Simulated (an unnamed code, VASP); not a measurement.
# MgAl15O23: results and run times by method

The system is a supercell of composition MgAl15O23. A run at the HSE06 level (39 atoms, 1×1×1 shifted k mesh) finished in 26 s in the unnamed code, on one NVIDIA H100 GPU and 2 threads of an AMD EPYC 7R13 (Zen 3), building on an earlier run.

Cell: 39 atoms, edges of 5.181, 10.361 and 10.361 Å, angles of 55.3°, 8.98 Å³ per atom. Single points with forces, computed with the unnamed code. Settings: a 1×1×1 shifted k mesh; spin-polarised; total moment held. Hardware for each run: one NVIDIA H100 GPU and 2 threads of an AMD EPYC 7R13 (Zen 3).

| Method | Basis | Gap (eV) | Largest force (eV/Å) | Net moment (μB) | Wall time | Notes |
| --- | --- | --- | --- | --- | --- | --- |
| PBE | PAW (an earlier set), 550 eV | 1.56 | 0.023 | 1.00 | 9.4 s |  |
| r²SCAN | PAW (an earlier set), 500 eV | 2.00 | 0.174 | 1.00 | 4.7 s |  |
| HSE06 | PAW (an earlier set), 420 eV | 2.64 | 0.282 | 1.00 | 26 s | started from an earlier run; also populations, field gradients and analysis of states |

No ratio to PBE is drawn for r²SCAN or HSE06, since the runs differ in settings.

The cell is the same as above. Single points with forces, stress and populations, computed with VASP 6.6.1. Settings: a 1×1×1 shifted k mesh; spin-polarised; symmetry off; total moment held. Hardware for each run: one NVIDIA H100 GPU and 1 MPI rank on an AMD EPYC 7R13 (Zen 3).

| Method | Basis | Pressure (GPa) | Largest force (eV/Å) | Net moment (μB) | Notes |
| --- | --- | --- | --- | --- | --- |
| PBE | PAW (Al, Mg, O), 520 eV | 2.3 | 0.036 | 1.00 | also fields on a grid |
| r²SCAN | PAW (Al, Mg, O), 580 eV | −5.4 | 0.210 | 1.00 | also fields on a grid |
| HSE06 | PAW (Al, Mg, O), 520 eV | −5.8 | 0.259 | 1.00 | PRECFOCK = Fast; also field gradients |

Each step of the HSE06 (VASP) run was launched with `mpirun -np 1 vasp_std > vasp.out`.

Each time is the wall time of a single run on a shared host, where other jobs can slow it. Other jobs may have used the GPU too. The times of the unnamed code are those of a development build of December 2026. With spin, its times can include a search for a lower state. Gaps lie between the cell's highest filled and lowest empty level on the k mesh. The 1×1×1 mesh is coarse, and a denser one would cost more. The results hold for the settings shown, and need not be converged.
